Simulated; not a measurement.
# How long does r²SCAN take for C3H2F4S?

C3H2F4S (SMILES FCC1(F)SC1(F)F) has 10 atoms, and is taken here as neutral and with spin multiplicity 1. A run at the r²SCAN-D4/def2-SVP level (126 basis functions) needed 2.1 s, on 2 threads of an Intel Xeon at 2.7 GHz. Every run below took under ten seconds.

Neighbour distances: C–S 1.80 to 1.82 Å, C–F 1.33 to 1.36 Å, C–C 1.49 to 1.51 Å, C–H 1.09 to 1.10 Å. Single points, run with an electronic-structure code. Each run used 2 threads of an Intel Xeon at 2.7 GHz.

| Method | Basis | Energy (hartree) | Wall time | Notes |
| --- | --- | --- | --- | --- |
| r²SCAN-D4 | def2-SVP (126 functions) | −912.26175 | 2.1 s | no search from other starts |
| HF | STO-3G (46 functions) | −898.66721 | 0.53 s |  |

No ratio is drawn from the two times, since the runs differ in settings.

The r²SCAN-D4/def2-SVP run was launched with `dft run input.yaml --threads 2 --pin off --max-ram 4350MiB --events-out events.jsonl --progress --plain --runs-dir runs`.

Times are wall-clock times, each measured once on a shared host, where other jobs can slow it. The program was a development build of December 2026, and later builds may differ in speed. Unless noted, its times include a search for a lower state from other starts. Results belong to these settings; their convergence is not shown here.
